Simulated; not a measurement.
# Rb2Cl: results and run times by method

Rb2Cl has 3 atoms, and is taken here with a charge of −1 and with spin multiplicity 1. A run at the CCSD(T)/def2-TZVPD level (112 basis functions) took 2.1 s, on 4 threads of an AMD EPYC 9B45 (Zen 5), building on an earlier run. Every run below took under ten seconds.

Neighbour distances: Rb–Rb 4.45 Å, Rb–Cl 3.03 Å. Single points, computed with an electronic-structure code. Settings: def2-TZVPD (112 functions); core potential. Hardware for each run: 4 threads of an AMD EPYC 9B45 (Zen 5).

| Method | Energy (hartree) | Correlation energy (hartree) | HOMO–LUMO gap (eV) | Wall time | Notes |
| --- | --- | --- | --- | --- | --- |
| PBE-D4 | −508.33263 | – | 0.34 | 0.55 s | no search from other starts; started from an earlier run |
| r²SCAN-D4 | −508.51543 | – | 0.35 | 1.1 s | no search from other starts; started from an earlier run |
| PBE0-D4 | −508.36585 | – | 0.84 | 1.2 s |  |
| CCSD(T) | −507.62517 | −0.40701 | – | 2.1 s | 5 frozen orbitals; no search from other starts; started from an earlier run |

No ratio to PBE-D4 is drawn for r²SCAN-D4, PBE0-D4 or CCSD(T), because of different settings or a start from an earlier run. The highest filled level lies above zero in at least one run, where the extra charge is then held only by the finite basis.

The CCSD(T) run was launched with `dft run in.yaml --threads 4 --pin off --events-out ev --progress --plain --max-ram 3916MiB`.

Each time is the wall time of a single run on a shared host, where other jobs can slow it. The times of the program are those of a development build of December 2026. Unless noted, its times include a search for a lower state from other starts. Results belong to these settings; their convergence is not shown here.
